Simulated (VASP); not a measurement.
# Timings for RbAsH2O4: PBE and r²SCAN

The system is a crystal of composition RbAsH2O4. A run at the r²SCAN level (16 atoms, 5×5×5 k mesh) needed 27 min in VASP, with 1 MPI rank on an Intel Xeon.

Cell: 16 atoms, space group Fdd2, edges of 6.765, 6.765 and 6.933 Å, angles of 109°, 109° and 109.3°, 15.45 Å³ per atom. Single point with forces and stress, run with VASP 6.6.1. Settings: plane waves to 660 eV with PAW (As, H, O, Rb_sv); a 5×5×5 k mesh; no spin polarisation. r²SCAN took 27 min with 1 MPI rank on an Intel Xeon. Result: gap 4.37 eV, pressure 0.7 GPa, largest force 4.926 eV/Å.

The forces show that the atoms are well away from equilibrium. The time of r²SCAN includes a first step with PBE, which took 8.3 min.

Another cell: 16 atoms, space group Fdd2, edges of 6.443, 6.443 and 6.496 Å, angles of 108.2°, 108.2° and 111.7°, 13.01 Å³ per atom. Single point with forces and stress, run with VASP 6.6.1. Settings: plane waves to 520 eV with PAW (As, H, O, Rb_sv); a 5×5×5 k mesh; no spin polarisation. PBE took 6.5 min with 1 MPI rank on an Intel Xeon Platinum 8559C (Emerald Rapids). Result: no gap, pressure 60.9 GPa, largest force 11.605 eV/Å.

The forces show that the atoms are well away from equilibrium.

Each step of the r²SCAN run was launched with `mpirun -np 1 vasp_std > vasp.out`.

Times are wall-clock times, each measured once on a shared host, where other jobs can slow it. Gaps are read on the k mesh, which can miss the band edges. Results belong to these settings; their convergence is not shown here.
